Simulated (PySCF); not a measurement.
# C6H19N3Si: results and run times by method

C6H19N3Si (SMILES CN(C)[SiH](N(C)C)N(C)C) has 29 atoms, and is taken here as neutral and with spin multiplicity 1. An NMR calculation at the B3LYP/pcSseg-1 level (272 basis functions) took 76 s in PySCF, on 2 threads of an AMD EPYC 7R43 (Zen 3).

Neighbour distances: Si–N 1.73 Å, C–N 1.44 Å, Si–H 1.50 Å, C–H 1.10 to 1.11 Å. NMR calculations, run with PySCF 2.14.0 (with in-house routines). Settings: pcSseg-1 (272 functions); density fitting. Each one ran with 2 threads of an AMD EPYC 7R43 (Zen 3).

| Method | Mean C shielding (ppm) | Mean H shielding (ppm) | HOMO–LUMO gap (eV) | Wall time | Notes |
| --- | --- | --- | --- | --- | --- |
| B3LYP | 142.1 | 28.88 | 6.48 | 76 s |  |
| PBE0 | 148.0 | 28.79 | 7.01 | 1.8 min | also field gradients and fields on a grid |

No ratio is drawn from the two times, since the runs differ in settings.

Each time is the wall time of a single run on a shared host, where other jobs can slow it. Results belong to these settings; their convergence is not shown here.
